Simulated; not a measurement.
What PBE and CCSD(T) cost for C2H5NOSi

C2H5NOSi has 10 atoms, and is taken here as neutral and with spin multiplicity 1. A run at the CCSD(T)/def2-TZVPP level (236 basis functions) took 99 s, on 4 threads of an Arm Neoverse V2. Every run below took under five minutes.

Neighbour distances include: Si–C 1.89 Å, C–O 1.37 to 1.46 Å, C–N 1.29 to 1.45 Å, C–C 1.85 Å. Single points, computed with an electronic-structure code. Hardware for each run: 4 threads of an Arm Neoverse V2.

Method     Basis                       Energy (hartree)  Correlation energy (hartree)  HOMO–LUMO gap (eV)  Dipole (D)  Wall time  Notes
PBE-D4     def2-TZVPP (236 functions)  −498.32779        –                             4.96                0.90        2.1 s      also forces
r²SCAN-D4  def2-TZVPP (236 functions)  −498.57345        –                             5.37                0.88        4.0 s      also forces
PBE0-D4    def2-TZVPP (236 functions)  −498.35883        –                             7.26                –           2.2 s
ωB97M-V    def2-TZVPP (236 functions)  −498.61748        –                             11.66               0.82        9.0 s      also forces
ωB97X-V    def2-TZVPP (236 functions)  −498.60399        –                             11.88               –           6.0 s
B2PLYP     def2-TZVPP (236 functions)  −498.43150        –                             –                   –           4.3 s      9 frozen orbitals
MP2        def2-QZVPP (448 functions)  −497.86941        −0.93509                      –                   –           17 s       9 frozen orbitals
CCSD(T)    def2-TZVPP (236 functions)  −497.86142        −0.94546                      –                   –           99 s       9 frozen orbitals

With matching settings and hardware, r²SCAN-D4/def2-TZVPP took about 1.9 times as long as PBE-D4/def2-TZVPP, and ωB97M-V/def2-TZVPP about 4.3 times. No ratio to PBE-D4/def2-TZVPP is drawn for the other higher levels, since the runs differ in settings.

Neighbour distances at the start include: Si–C 1.90 Å, C–O 1.39 to 1.47 Å, C–N 1.31 to 1.46 Å, C–C 1.86 Å. Geometry optimisations, computed with an electronic-structure code.

Method     Basis                      Energy (hartree)  Dipole (D)  Wall time  Hardware
r²SCAN-D4  def2-SVP (99 functions)    −498.22740        0.81        38 s       1 thread, Arm Neoverse V1
PBE0-D4    def2-TZVP (191 functions)  −498.35764        0.84        16 s       4 threads, Arm Neoverse V2

No ratio is drawn from the two times, since the runs differ in hardware and settings.

The CCSD(T)/def2-TZVPP run was launched with:
    dft run in.yaml --threads 4 --pin off --events-out ev --progress --plain --max-ram 10444MiB

Times are wall-clock times, each measured once on a host shared with other jobs, which makes it rough. The times of the program are those of a development build of December 2026. Unless noted, its times include a search for a lower state from other starts. Results belong to these settings; their convergence is not shown here.
